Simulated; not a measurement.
B33N31: results and run times by method

The system is a supercell of composition B33N31 with a charge of +3 per cell. A run at the HSE06 level (64 atoms, 1×1×1 shifted k mesh) finished in 1.8 min, on 7 threads of an Arm Neoverse V2.

Starting cell: 64 atoms, edges of 7.212 Å, angles of 90°, 5.86 Å³ per atom. Relaxation of the atoms, computed with an electronic-structure code. Further output: populations. Settings: plane waves to 420 eV with PAW; a 1×1×1 shifted k mesh; spin-polarised; symmetry off. PBEsol took 40 s on 7 threads of an Arm Neoverse V2. Result: gap 0.75 eV, net moment 1.00 μB.

Cell: 64 atoms, edges of 7.212 Å, angles of 90°, 5.86 Å³ per atom. Its atoms' positions may differ from those above. Single point with forces, populations and analysis of states, computed with an electronic-structure code. Settings: plane waves to 420 eV with PAW; a 1×1×1 shifted k mesh; spin-polarised; symmetry off. HSE06 took 1.8 min on 7 threads of an Arm Neoverse V2. Result: gap 2.08 eV, largest force 0.840 eV/Å, net moment 1.00 μB.

The forces show that the atoms are well away from equilibrium.

The HSE06 run was launched with:
    dft run in.yaml --threads 7 --pin off --max-ram 13300MiB --runs-dir r --events-out ev --progress --plain

Times are wall-clock times, each measured once on a host shared with other jobs, which makes it rough. The times of the program are those of a development build of December 2026. With spin, its times can include a search for a lower state. Gaps lie between the cell's highest filled and lowest empty level on the k mesh. The 1×1×1 mesh is coarse, and a denser one would cost more. Results belong to these settings; their convergence is not shown here.
